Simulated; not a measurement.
# How long does PBE0 take for In2NH3?

In2NH3 has 6 atoms, and is taken here as neutral and with spin multiplicity 3, which need not be its ground state. A run at the PBE0/def2-TZVPD level (176 basis functions) took 2.5 min, on 1 thread of an AMD EPYC (Zen 3). Every run below took under five minutes.

Neighbour distances: In–N 2.39 Å, N–H 1.03 Å. No bond of normal length joins In2NH2 and H, which come within 2.17 Å. Single point, run with an electronic-structure code. Settings: def2-TZVPD (176 functions); unrestricted; core potential. PBE0 took 2.5 min on 1 thread of an AMD EPYC (Zen 3). Result: energy −436.73815 hartree.

Another geometry was used too. Neighbour distances: In–N 2.41 Å, N–H 1.02 Å. No bond of normal length joins In2NH2 and H, which come within 2.41 Å. Single point, computed with an electronic-structure code. Settings: def2-SVP (81 functions); unrestricted; no search from other starts; core potential. r²SCAN-D4 took 21 s on 1 thread of an AMD EPYC (Zen 3). Result: energy −436.83028 hartree.

The PBE0/def2-TZVPD run was launched with `dft run input.yaml --threads 1 --pin off --max-ram 2610MiB --events-out events.jsonl --progress --plain --runs-dir runs`.

Times are wall-clock times, each measured once on a host shared with other jobs, which makes it rough. The program was a development build of December 2026, and later builds may differ in speed. Unless noted, its times include a search for a lower state from other starts. Results belong to these settings; their convergence is not shown here.
